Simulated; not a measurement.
# How long does PBE0 take for TaSe2?

TaSe2 has 3 atoms, and is taken here as neutral and with spin multiplicity 2. A run at the PBE0-D4/def2-TZVP level (136 basis functions) took 3.4 s, on 4 threads of an AMD EPYC 7B13 (Zen 3), building on an earlier run.

Neighbour distances: Ta–Se 2.26 Å. Single points, run with an electronic-structure code. Settings: def2-TZVP (136 functions); unrestricted; no search from other starts; core potential; started from an earlier run. Each one ran with 4 threads of an AMD EPYC 7B13 (Zen 3).
- PBE-D4: 1.9 s; energy −4859.49694 hartree
- r²SCAN-D4: 4.9 s; energy −4860.18151 hartree
- PBE0-D4: 3.4 s; energy −4859.59262 hartree

No ratio to PBE-D4 is drawn for r²SCAN-D4 or PBE0-D4, because of a start from an earlier run.

The PBE0-D4 run was launched with `dft run in.yaml --threads 4 --pin off --events-out ev --progress --plain --max-ram 3916MiB`.

Each time is the wall time of a single run on a host shared with other jobs, which makes it rough. The times of the program are those of a development build of December 2026. The results hold for the settings shown, and need not be converged.
